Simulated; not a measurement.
# BGeH4: results and run times by method

BGeH4 has 6 atoms, and is taken here as neutral and with spin multiplicity 4, which need not be its ground state. A run at the CCSDT(Q)/cc-pVDZ level (61 basis functions) finished in 48 s, on 1 thread of an Arm Neoverse V1. Every run below took under a minute.

Neighbour distances: B–Ge 2.04 Å, Ge–H 1.54 Å, B–H 1.19 Å. Single points, run with an electronic-structure code. Settings: cc-pVDZ (61 functions); unrestricted. Hardware for each run: 1 thread of an Arm Neoverse V1.

| Method | Energy (hartree) | Correlation energy (hartree) | Dipole (D) | Wall time | Notes |
| --- | --- | --- | --- | --- | --- |
| PBE | −2103.59928 | – | – | 6.5 s |  |
| r²SCAN | −2103.94336 | – | 2.13 | 6.5 s | also forces |
| HF | −2102.12185 | – | – | 0.96 s |  |
| B3LYP | −2104.01528 | – | – | 2.8 s |  |
| CAM-B3LYP | −2104.05424 | – | – | 3.4 s |  |
| r²SCAN0 | −2103.92410 | – | – | 6.0 s |  |
| B2PLYP | −2103.49832 | – | – | 3.3 s | 15 frozen orbitals |
| RPA@PBE | −2102.43114 | −0.34537 | – | 7.5 s | 15 frozen orbitals |
| CCSD(T) | −2102.31708 | −0.19527 | – | 4.9 s | 15 frozen orbitals; density fitting; also forces |
| CCSDT(Q) | −2102.31869 | −0.19684 | – | 48 s | 15 frozen orbitals |

No ratio to PBE is drawn for the higher levels, because of different settings or searches for a lower state.

The CCSDT(Q) run was launched with `dft run in.yaml --threads 1 --pin off --events-out ev --progress --plain --max-ram 2393MiB`.

Each time is the wall time of a single run on a shared host, where other jobs can slow it. The times of the program are those of a development build of December 2026. Unless noted, its times include a search for a lower state from other starts. Results belong to these settings; their convergence is not shown here.
